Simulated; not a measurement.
The cost of calculations on Cd2H2O3

Cd2H2O3 has 7 atoms, and is taken here as neutral and with spin multiplicity 3, which need not be its ground state. A run at the PBE0-D4/def2-TZVP level (185 basis functions) took 12 s, on 4 threads of an Arm Neoverse V1. Every run below took under a minute.

Neighbour distances: Cd–Cd 3.35 Å, Cd–O 1.96 Å, O–H 0.97 Å. Single points, run with an electronic-structure code. Settings: def2-TZVP (185 functions); unrestricted; no search from other starts; core potential. Each run used 4 threads of an Arm Neoverse V1.

Method     Energy (hartree)  Wall time  Notes
PBE-D4     −562.18347        4.1 s      started from an earlier run
r²SCAN-D4  −562.40294        13 s       started from an earlier run
PBE0-D4    −562.13023        12 s

No ratio to PBE-D4 is drawn for r²SCAN-D4 or PBE0-D4, because of different settings or a start from an earlier run.

The PBE0-D4 run was launched with:
    dft run in.yaml --threads 4 --pin off --events-out ev --progress --plain --max-ram 3916MiB

Times are wall-clock times, each measured once on a shared host, where other jobs can slow it. The times of the program are those of a development build of December 2026. The results hold for the settings shown, and need not be converged.
